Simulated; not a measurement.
# LuFe4B: results and run times by method

The system is a crystal of composition LuFe4B. A relaxation of cell and atoms at the r²SCAN level (12 atoms, 9×9×6 k mesh) took 3.7 min, on 8 threads of an Arm Neoverse V2. Every run below took under five minutes.

Starting cell: 12 atoms, space group P6/mmm, edges of 5.058, 5.058 and 7.005 Å, angles of 90°, 90° and 120°, 12.94 Å³ per atom. Relaxation of cell and atoms, computed with an electronic-structure code. Further output: populations and fields on a grid. Settings: plane waves to 500 eV with PAW; a 9×9×6 k mesh; spin-polarised. r²SCAN took 3.7 min on 8 threads of an Arm Neoverse V2. Result: relaxed volume 12.74 Å³/atom, no gap, net moment 16.81 μB.

Starting cell: 12 atoms, space group P6/mmm, edges of 5.047, 5.047 and 6.975 Å, angles of 90°, 90° and 120°, 12.82 Å³ per atom. Relaxation of cell and atoms, run with an electronic-structure code. Further output: populations. Settings: plane waves to 420 eV with PAW; a 9×9×6 k mesh; spin-polarised. PBE took 2.5 min on 8 threads of an Arm Neoverse V1. Result: relaxed volume 12.67 Å³/atom, no gap, net moment 15.08 μB.

The r²SCAN run was launched with `dft run input.yaml --threads 8 --pin off --max-ram 14336MiB --backend cpu --events-out ev --progress --plain --runs-dir out`.

Times are wall-clock times, each measured once on a shared host, where other jobs can slow it. The times of the program are those of a development build of December 2026. Some runs may not have reached the lowest state. The results hold for the settings shown, and need not be converged.
